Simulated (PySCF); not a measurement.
# C5H14OSi2 at 2 levels of theory: results, times and hardware

C5H14OSi2 (SMILES [SiH3]CC1COCC[SiH2]1) has 22 atoms, and is taken here as neutral and with spin multiplicity 1. An NMR calculation at the PBE0/pcSseg-1 level (220 basis functions) took 53 s in PySCF, on 1 thread of an Arm Neoverse V1. Every run below took under a minute.

Neighbour distances include: Si–C 1.89 to 1.90 Å, C–O 1.40 Å, C–C 1.53 to 1.54 Å, Si–H 1.50 Å. NMR calculations, run with PySCF 2.14.0 (with in-house routines). Settings: pcSseg-1 (220 functions); density fitting. Hardware for each run: 1 thread of an Arm Neoverse V1.
- PBE0 (also field gradients and fields on a grid): 53 s; mean C shielding 147.0 ppm, mean H shielding 28.60 ppm, HOMO–LUMO gap 7.89 eV
- WP04: 39 s; mean C shielding 133.4 ppm, mean H shielding 29.17 ppm, HOMO–LUMO gap 7.49 eV

No cost ratio is given, since the runs differ in settings.

Times are wall-clock times, each measured once on a shared host, where other jobs can slow it. The results hold for the settings shown, and need not be converged.
